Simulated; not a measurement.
# Timings for Mg4H6: PBE, CCSD(T) and more

Mg4H6 has 10 atoms, and is taken here as neutral and with spin multiplicity 1. A run at the CCSD(T)/def2-TZVP level (164 basis functions) finished in 85 s, on 4 threads of an Arm Neoverse V1, building on an earlier run. Every run below took under five minutes.

Neighbour distances: Mg–Mg 2.85 to 3.01 Å, Mg–H 1.71 to 2.06 Å. Single points, computed with an electronic-structure code. Settings: def2-TZVP (164 functions); no search from other starts; started from an earlier run. Each run used 4 threads of an Arm Neoverse V1.
- PBE-D4 (also forces): 1.9 s; energy −803.37214 hartree, HOMO–LUMO gap 2.35 eV, dipole 0.83 D
- r²SCAN-D4: 3.5 s; energy −803.77163 hartree, HOMO–LUMO gap 2.67 eV
- PBE0-D4: 3.0 s; energy −803.45644 hartree, HOMO–LUMO gap 3.74 eV
- r²SCANh-D4: 4.0 s; energy −803.76309 hartree, HOMO–LUMO gap 3.17 eV
- ωB97M-V: 8.5 s; energy −803.80217 hartree, HOMO–LUMO gap 6.81 eV
- CCSD(T) (4 frozen orbitals): 85 s; energy −802.80560 hartree, correlation energy −0.92249 hartree

No ratio to PBE-D4 is drawn for the higher levels, since the runs differ in settings.

The CCSD(T) run was launched with `dft run in.yaml --threads 4 --pin off --events-out ev --progress --plain --max-ram 3916MiB`.

Times are wall-clock times, each measured once on a shared host, where other jobs can slow it. The times of the program are those of a development build of December 2026. The results hold for the settings shown, and need not be converged.
